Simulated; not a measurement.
# Timings for C2H8CdN2: ωB97X-V and PBE0

C2H8CdN2 has 13 atoms, and is taken here with a charge of −1 and with spin multiplicity 2. A run at the PBE0/def2-TZVPD level (260 basis functions) took 11 s, on 2 threads of an Arm Neoverse V2.

Neighbour distances: Cd–N 1.99 to 2.00 Å, C–N 1.43 Å, N–H 1.02 Å, C–H 1.10 to 1.11 Å. Single point, run with an electronic-structure code. Settings: def2-TZVPD (260 functions); unrestricted; no search from other starts; core potential. PBE0 took 11 s on 2 threads of an Arm Neoverse V2. Result: energy −358.08234 hartree.

Another geometry was used too. Neighbour distances: Cd–N 2.00 Å, C–N 1.44 Å, N–H 1.01 Å, C–H 1.09 to 1.10 Å. Single point with forces, computed with an electronic-structure code. Settings: def2-TZVP (212 functions); unrestricted; core potential. ωB97X-V took 3.7 min on 4 threads of an Arm Neoverse V2. Result: energy −358.21234 hartree.

The PBE0/def2-TZVPD run was launched with `dft run input.yaml --threads 2 --pin off --max-ram 6090MiB --events-out events.jsonl --progress --plain --runs-dir runs`.

Times are wall-clock times, each measured once on a host shared with other jobs, which makes it rough. The program was a development build of December 2026, and later builds may differ in speed. Unless noted, its times include a search for a lower state from other starts. Results belong to these settings; their convergence is not shown here.
